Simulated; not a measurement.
How long does CCSD(T) take for C2H4FNOSi?

C2H4FNOSi has 10 atoms, and is taken here as neutral and with spin multiplicity 1. A run at the CCSD(T)/def2-TZVPP level (253 basis functions) needed 60 s, on 4 threads of an AMD EPYC 9R45 (Zen 5). Every run below took under five minutes.

Neighbour distances include: Si–C 1.92 Å, C–F 1.34 Å, C–O 1.35 to 1.48 Å, C–N 1.28 to 1.46 Å. Single points, run with an electronic-structure code. Each run used 4 threads of an AMD EPYC 9R45 (Zen 5).

Method     Basis                       Energy (hartree)  Correlation energy (hartree)  HOMO–LUMO gap (eV)  Dipole (D)  Wall time  Notes
PBE-D4     def2-TZVPP (253 functions)  −597.52687        –                             5.13                1.79        1.1 s      also forces
r²SCAN-D4  def2-TZVPP (253 functions)  −597.82207        –                             5.66                1.87        1.9 s      also forces
PBE0-D4    def2-TZVPP (253 functions)  −597.55330        –                             7.64                –           1.3 s
ωB97M-V    def2-TZVPP (253 functions)  −597.88837        –                             12.08               1.95        4.1 s      also forces
ωB97X-V    def2-TZVPP (253 functions)  −597.85725        –                             12.33               –           2.9 s
B2PLYP     def2-TZVPP (253 functions)  −597.66704        –                             –                   –           2.3 s      10 frozen orbitals
MP2        def2-QZVPP (475 functions)  −597.03474        −1.19807                      –                   –           8.5 s      10 frozen orbitals
CCSD(T)    def2-TZVPP (253 functions)  −597.00103        −1.18680                      –                   –           60 s       10 frozen orbitals

With matching settings and hardware, r²SCAN-D4/def2-TZVPP took about 1.6 times as long as PBE-D4/def2-TZVPP, and ωB97M-V/def2-TZVPP about 3.5 times. No ratio to PBE-D4/def2-TZVPP is drawn for the other higher levels, since the runs differ in settings.

The CCSD(T)/def2-TZVPP run was launched with:
    dft run in.yaml --threads 4 --pin off --events-out ev --progress --plain --max-ram 10444MiB

Times are wall-clock times, each measured once on a shared host, where other jobs can slow it. The times of the program are those of a development build of December 2026. Unless noted, its times include a search for a lower state from other starts. Results belong to these settings; their convergence is not shown here.
